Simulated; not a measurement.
# Timings for Si20H27: PBE, PBE-QIDH and more

Si20H27 has 47 atoms, and is taken here as neutral and with spin multiplicity 2. A run at the PBE-QIDH/def2-SVP level (495 basis functions) finished in 14 s, on one NVIDIA H100 GPU and 2 threads of an AMD EPYC 7R13 (Zen 3), building on an earlier run. Every run below took under a minute.

Neighbour distances: Si–Si 2.28 to 2.44 Å, Si–H 1.50 to 1.51 Å. Single points, computed with an electronic-structure code. Settings: def2-SVP (495 functions); unrestricted; no search from other starts; density fitting. Each run used one NVIDIA H100 GPU and 2 threads of an AMD EPYC 7R13 (Zen 3).

| Method | Energy (hartree) | Wall time | Notes |
| --- | --- | --- | --- |
| PBE-D4 | −5801.56648 | 8.0 s | started from an earlier run |
| PBE0-D4 | −5802.15940 | 11 s |  |
| PBE-QIDH | −5800.14649 | 14 s | 100 frozen orbitals; started from an earlier run |

No ratio to PBE-D4 is drawn for PBE0-D4 or PBE-QIDH, because of different settings or a start from an earlier run.

The PBE-QIDH run was launched with `dft run in.yaml --threads 2 --pin off --events-out ev --progress --plain --max-ram 32768MiB --backend cuda --devices 0, --max-vram 18GiB`.

Each time is the wall time of a single run on a host shared with other jobs, which makes it rough. Other jobs may have used the GPU too. The times of the program are those of a development build of December 2026. The results hold for the settings shown, and need not be converged.
